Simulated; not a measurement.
# Si20H30: results and run times by method

Si20H30 has 50 atoms, and is taken here as neutral and with spin multiplicity 3, which need not be its ground state. A run at the PBE0-D4/def2-SVP level (510 basis functions) finished in 72 s, on one NVIDIA H100 GPU and 2 threads of an AMD EPYC 7R13 (Zen 3). Every run below took under five minutes.

Neighbour distances: Si–Si 2.34 to 2.36 Å, Si–H 1.51 Å. Single points, computed with an electronic-structure code. Settings: def2-SVP (510 functions); unrestricted; no search from other starts; density fitting. Each one ran with one NVIDIA H100 GPU and 2 threads of an AMD EPYC 7R13 (Zen 3).

| Method | Energy (hartree) | Wall time | Notes |
| --- | --- | --- | --- |
| PBE-D4 | −5803.21241 | 39 s | started from an earlier run |
| PBE0-D4 | −5803.79022 | 72 s |  |

No cost ratio is given, since the runs differ in settings.

The PBE0-D4 run was launched with `dft run in.yaml --threads 2 --pin off --events-out ev --progress --plain --max-ram 32768MiB --backend cuda --devices 0, --max-vram 18GiB`.

Times are wall-clock times, each measured once on a host shared with other jobs, which makes it rough. Other jobs may have used the GPU too. The program was a development build of December 2026, and later builds may differ in speed. The results hold for the settings shown, and need not be converged.
